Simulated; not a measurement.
# The cost of calculations on In14P13H34

In14P13H34 has 61 atoms, and is taken here with a charge of −1 and with spin multiplicity 1. A run at the RPA@PBE/def2-SVP level (768 basis functions) took 18 s, on one NVIDIA H100 GPU and 11 threads of an AMD EPYC 7R13 (Zen 3), building on an earlier run. Every run below took under a minute.

Neighbour distances: In–P 2.53 to 2.68 Å, In–H 1.74 to 1.77 Å, P–H 1.43 to 1.44 Å. Single points, run with an electronic-structure code. Settings: no search from other starts; core potential; started from an earlier run. Hardware for each run: one NVIDIA H100 GPU and 11 threads of an AMD EPYC 7R13 (Zen 3).
- PBE-D4 (def2-SVP, 768 functions; density fitting): 6.5 s; energy −7117.12852 hartree, HOMO–LUMO gap 2.90 eV
- r²SCAN-D4 (def2-TZVP, 1385 functions; density fitting; also forces): 18 s; energy −7121.44669 hartree, HOMO–LUMO gap 3.23 eV
- PBE0-D4 (def2-SVP, 768 functions; density fitting): 9.0 s; energy −7117.57955 hartree, HOMO–LUMO gap 4.55 eV
- MP2 (def2-SVP, 768 functions; 121 frozen orbitals): 14 s; energy −7100.39124 hartree, correlation energy −2.98628 hartree
- RPA@PBE (def2-SVP, 768 functions; 121 frozen orbitals): 18 s; energy −7102.33573 hartree, correlation energy −5.37460 hartree

No ratio to PBE-D4/def2-SVP is drawn for the higher levels, because of different settings or a start from an earlier run.

The RPA@PBE/def2-SVP run was launched with `dft run in.yaml --threads 11 --pin off --events-out ev --progress --plain --max-ram 174080MiB --backend cuda --devices 0, --max-vram 75GiB`.

Times are wall-clock times, each measured once on a shared host, where other jobs can slow it. The times of the program are those of a development build of December 2026. Results belong to these settings; their convergence is not shown here.
